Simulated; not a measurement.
# Si2SbH2: results and run times by method

Si2SbH2 (SMILES [SiH][SiH]=[Sb]) has 5 atoms, and is taken here as neutral and with spin multiplicity 2. A run at the r²SCAN-D4/def2-SVP level (72 basis functions) took 14 s, on 1 thread of an AMD EPYC (Zen 3).

Neighbour distances: Si–Sb 2.42 Å, Si–Si 2.25 Å, Si–H 1.48 to 1.51 Å. Single points, computed with an electronic-structure code. Settings: unrestricted. Hardware for each run: 1 thread of an AMD EPYC (Zen 3).

| Method | Basis | Energy (hartree) | Wall time | Notes |
| --- | --- | --- | --- | --- |
| r²SCAN-D4 | def2-SVP (72 functions) | −820.20468 | 14 s | no search from other starts; core potential |
| HF | STO-3G (47 functions) | −6823.64933 | 22 s |  |

No ratio is drawn from the two times, since the runs differ in settings. ⟨S²⟩ of the unrestricted determinant reaches 1.72, against 0.75 for a pure spin state.

The r²SCAN-D4/def2-SVP run was launched with `dft run input.yaml --threads 1 --pin off --max-ram 2610MiB --events-out events.jsonl --progress --plain --runs-dir runs`.

Each time is the wall time of a single run on a shared host, where other jobs can slow it. The program was a development build of December 2026, and later builds may differ in speed. Unless noted, its times include a search for a lower state from other starts. Results belong to these settings; their convergence is not shown here.
